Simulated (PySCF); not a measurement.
# The cost of calculations on BSiNH4Br2

BSiNH4Br2 has 9 atoms, and is taken here as neutral and with spin multiplicity 1. A run at the CCSD(T)/def2-TZVPP level (256 basis functions) finished in 9.1 min in PySCF, on 2 threads of an AMD EPYC 9R45 (Zen 5). Every run below took under ten minutes.

Neighbour distances include: B–Br 1.92 to 1.93 Å, Si–N 1.76 Å, B–N 1.39 Å, Si–H 1.48 Å. Single points, computed with PySCF 2.14.0. Settings: def2-TZVPP (256 functions); density fitting. Each one ran with 2 threads of an AMD EPYC 9R45 (Zen 5).

| Method | Energy (hartree) | Correlation energy (hartree) | HOMO–LUMO gap (eV) | Dipole (D) | Wall time | Notes |
| --- | --- | --- | --- | --- | --- | --- |
| PBE-D4 | −5518.96589 | – | 5.41 | 2.07 | 12 s |  |
| SVWN5 | −5511.00909 | – | 5.32 | 2.15 | 11 s |  |
| r²SCAN-D4 | −5519.89406 | – | 6.02 | 2.15 | 19 s |  |
| B3LYP-D4 | −5520.09325 | – | 7.15 | 2.15 | 8.7 s |  |
| PBE0-D4 | −5519.18503 | – | 7.59 | 2.16 | 8.1 s |  |
| ωB97M-V | −5519.65367 | – | 11.80 | 2.18 | 49 s |  |
| B2PLYP | −5518.96904 | – | – | – | 9.0 s | 35 frozen orbitals |
| MP2 | −5516.17335 | −0.75417 | – | – | 3.6 s | 35 frozen orbitals |
| CCSD(T) | −5516.26036 | −0.84118 | – | – | 9.1 min | 35 frozen orbitals |

With matching settings and hardware, B2PLYP took about 0.73 times as long as PBE-D4, MP2 about 0.29 times and CCSD(T) about 44 times. A ratio under one can come from fewer iterations or a quieter host. MP2 gives 90 % of the correlation energy of CCSD(T).

The CCSD(T) run was launched with `python input.py`.

Each time is the wall time of a single run on a shared host, where other jobs can slow it. Results belong to these settings; their convergence is not shown here.
